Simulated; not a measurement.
# What PBE and PBE0 cost for C20H6F6N6S6

C20H6F6N6S6 has 44 atoms, and is taken here with a charge of −1 and with spin multiplicity 2. A run at the PBE0-D4/def2-SVP level (586 basis functions) finished in 7.5 s, on one NVIDIA H100 GPU and 2 threads of an AMD EPYC 7R13 (Zen 3).

Neighbour distances include: C–S 1.74 to 1.77 Å, C–F 1.34 to 1.35 Å, C–N 1.31 to 1.36 Å, C–C 1.39 to 1.51 Å. Single points, computed with an electronic-structure code. Settings: def2-SVP (586 functions); unrestricted; no search from other starts; density fitting. Hardware for each run: one NVIDIA H100 GPU and 2 threads of an AMD EPYC 7R13 (Zen 3).

| Method | Energy (hartree) | Wall time | Notes |
| --- | --- | --- | --- |
| PBE-D4 | −4077.84893 | 4.7 s | started from an earlier run |
| PBE0-D4 | −4078.01366 | 7.5 s |  |
| r²SCAN0-D4 | −4079.32827 | 15 s | started from an earlier run |

No ratio to PBE-D4 is drawn for PBE0-D4 or r²SCAN0-D4, because of different settings or a start from an earlier run.

The PBE0-D4 run was launched with `dft run in.yaml --threads 2 --pin off --events-out ev --progress --plain --max-ram 31744MiB --backend cuda --devices 0, --max-vram 18GiB`.

Each time is the wall time of a single run on a shared host, where other jobs can slow it. Other jobs may have used the GPU too. The times of the program are those of a development build of December 2026. Results belong to these settings; their convergence is not shown here.
